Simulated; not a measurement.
# C3H7ClOSi: results and run times by method

C3H7ClOSi (SMILES [SiH3]C1(Cl)COC1) has 13 atoms, and is taken here as neutral and with spin multiplicity 1. A run at the CCSD(T)/def2-SVP level (127 basis functions) finished in 36 s, on 2 threads of an Intel Xeon at 2.5 GHz (Skylake/Cascade Lake).

Neighbour distances include: C–Cl 1.79 Å, Si–C 1.90 Å, C–O 1.42 Å, C–C 1.54 Å. Single points, run with an electronic-structure code. Each one ran with 2 threads of an Intel Xeon at 2.5 GHz (Skylake/Cascade Lake).
- MP2 (def2-TZVPP, 306 functions; 14 frozen orbitals): 27 s; energy −942.06769 hartree, correlation energy −1.05029 hartree
- CCSD(T) (def2-SVP, 127 functions; 14 frozen orbitals): 36 s; energy −941.45354 hartree, correlation energy −0.91894 hartree

No ratio is drawn from the two times, since the runs differ in settings.

Another geometry was used too. Neighbour distances include: C–Cl 1.78 Å, Si–C 1.91 Å, C–O 1.43 Å, C–C 1.53 Å. Single point, run with an electronic-structure code. Settings: def2-SVP (127 functions); no search from other starts. r²SCAN-D4 took 5.1 s on 2 threads of an Intel Xeon at 2.5 GHz (Skylake/Cascade Lake). Result: energy −942.84572 hartree, HOMO–LUMO gap 5.93 eV.

The CCSD(T)/def2-SVP run was launched with `dft run input.yaml --threads 2 --pin off --max-ram 5220MiB --events-out events.jsonl --progress --plain --runs-dir runs`.

Times are wall-clock times, each measured once on a shared host, where other jobs can slow it. The program was a development build of December 2026, and later builds may differ in speed. Unless noted, its times include a search for a lower state from other starts. Results belong to these settings; their convergence is not shown here.
